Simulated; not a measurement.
# How long does MP2 take for W6Si4?

W6Si4 has 10 atoms, and is taken here as neutral and with spin multiplicity 5, which need not be its ground state. A run at the MP2/def2-SVP level (264 basis functions) needed 1.7 min, on 4 threads of an Arm Neoverse V2, building on an earlier run. Every run below took under five minutes.

Neighbour distances: W–W 2.36 to 4.04 Å, W–Si 2.40 to 3.32 Å, Si–Si 2.45 to 2.55 Å. Single points, run with an electronic-structure code. Settings: def2-SVP (264 functions); unrestricted; no search from other starts; core potential; started from an earlier run. Each one ran with 4 threads of an Arm Neoverse V2.

| Method | Energy (hartree) | Correlation energy (hartree) | Wall time | Notes |
| --- | --- | --- | --- | --- |
| PBE-D4 | −1559.89441 | – | 31 s |  |
| r²SCAN-D4 | −1560.23165 | – | 88 s |  |
| HSE06-D4 | −1559.54087 | – | 65 s |  |
| PBE0-D4 | −1559.55974 | – | 66 s |  |
| PBE-QIDH | −1558.29252 | – | 2.1 min | 20 frozen orbitals |
| MP2 | −1555.72249 | −2.47928 | 1.7 min | 20 frozen orbitals |

No ratio to PBE-D4 is drawn for the higher levels, because of a start from an earlier run. ⟨S²⟩ of the unrestricted determinant reaches 12.97, against 6.00 for a pure spin state.

The MP2 run was launched with `dft run in.yaml --threads 4 --pin off --events-out ev --progress --plain --max-ram 6963MiB`.

Times are wall-clock times, each measured once on a shared host, where other jobs can slow it. The times of the program are those of a development build of December 2026. The results hold for the settings shown, and need not be converged.
